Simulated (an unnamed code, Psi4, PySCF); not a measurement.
# Timings for BHOCl: PBE and more

BHOCl (SMILES O[B]Cl) has 4 atoms, and is taken here as neutral and with spin multiplicity 2.

Neighbour distances: B–Cl 1.74 Å, B–O 1.33 Å, O–H 0.96 Å. Single points, run with the unnamed code. Settings: STO-3G (20 functions); unrestricted. Each run used 1 thread of an Arm Neoverse V1.

| Method | Energy (hartree) | Correlation energy (hartree) | Wall time | Notes |
| --- | --- | --- | --- | --- |
| PBE | −554.17438 | – | 1.6 s |  |
| SVWN5 | −552.13803 | – | 0.95 s |  |
| r²SCAN | −554.45535 | – | 4.8 s |  |
| HF | −553.39044 | – | 0.14 s |  |
| B3LYP | −554.48965 | – | 1.6 s |  |
| PBE0 | −554.26402 | – | 1.7 s |  |
| ωB97M-V | −554.54094 | – | 21 s |  |
| B2PLYP | −554.19567 | – | 1.8 s | 7 frozen orbitals |
| MP2 | −553.46688 | −0.07644 | 0.14 s | 7 frozen orbitals |
| RPA@PBE | −553.54091 | −0.16904 | 1.9 s | 7 frozen orbitals |
| CCSD(T) | −553.48773 | −0.09728 | 0.26 s | 7 frozen orbitals |
| CCSDT | −553.48847 | −0.09803 | 1.0 s | 7 frozen orbitals |
| CCSDT(Q) | −553.48829 | −0.09785 | 1.4 s | 7 frozen orbitals |
| CCSDTQ | −553.48822 | −0.09778 | 75 s | 7 frozen orbitals |
| full CI | −553.48818 | – | 6.3 s | 7 frozen orbitals |

No ratio to PBE is drawn for the higher levels, because of different settings or searches for a lower state. CCSDTQ lies 0.49 millihartree below CCSD(T).

The geometry is the same as above. Single points, run with PySCF 2.14.0. Settings: STO-6G (20 functions); unrestricted. Hardware for each run: 1 thread of an Intel Xeon Platinum 8488C (Sapphire Rapids).

| Method | Energy (hartree) | Correlation energy (hartree) | Dipole (D) | Notes |
| --- | --- | --- | --- | --- |
| PBE | −558.57411 | – | 3.21 |  |
| r²SCAN | −558.85931 | – | 3.31 |  |
| B3LYP | −558.89007 | – | 3.24 |  |
| B2PLYP | −558.58491 | – | – | 7 frozen orbitals |
| MP2 | −557.83548 | −0.07649 | – | 7 frozen orbitals |
| CISD | −557.84977 | −0.09077 | – | 7 frozen orbitals |
| CCSD(T) | −557.85648 | −0.09748 | – | 7 frozen orbitals |
| CCSDT | −557.85723 | −0.09823 | – | 7 frozen orbitals |

CCSDT lies 0.75 millihartree below CCSD(T).

The geometry is the same as above. Single points, computed with Psi4 1.11. Settings: unrestricted.

| Method | Basis | Energy (hartree) | Correlation energy (hartree) | Dipole (D) | Hardware | Notes |
| --- | --- | --- | --- | --- | --- | --- |
| r²SCAN | def2-SVP (51 functions) | −560.59292 | – | 2.15 | 1 thread, AMD EPYC 9R45 (Zen 5) | also forces |
| HSE06 | def2-TZVP (105 functions) | −560.71053 | – | 2.04 | 1 thread, AMD EPYC 9R45 (Zen 5) |  |
| B2GP-PLYP | 6-311G(2df,2pd) (112 functions) | −560.66901 | – | – | 1 thread, Intel Xeon 6975P-C (Granite Rapids) | 7 frozen orbitals; Cholesky decomposition; density fitting for correlation |
| MP2 | def2-TZVP (105 functions) | −560.21252 | −0.49311 | – | 1 thread, Intel Xeon Platinum 8488C (Sapphire Rapids) | 7 frozen orbitals |
| CCSD | def2-TZVP (105 functions) | −560.23582 | −0.51641 | – | 1 thread, Intel Xeon Platinum 8259CL (Cascade Lake) | 7 frozen orbitals |

No ratio to r²SCAN/def2-SVP is drawn for the higher levels, since the runs differ in hardware or settings. MP2/def2-TZVP gives 95 % of the correlation energy of CCSD/def2-TZVP.

The CCSD/def2-TZVP run was launched with `psi4 input.in input.out -n 1`.

Times are wall-clock times, each measured once on a shared host, where other jobs can slow it. The unnamed code was a development build of December 2026, and later builds may differ in speed. Unless noted, its times include a search for a lower state from other starts. The results hold for the settings shown, and need not be converged.
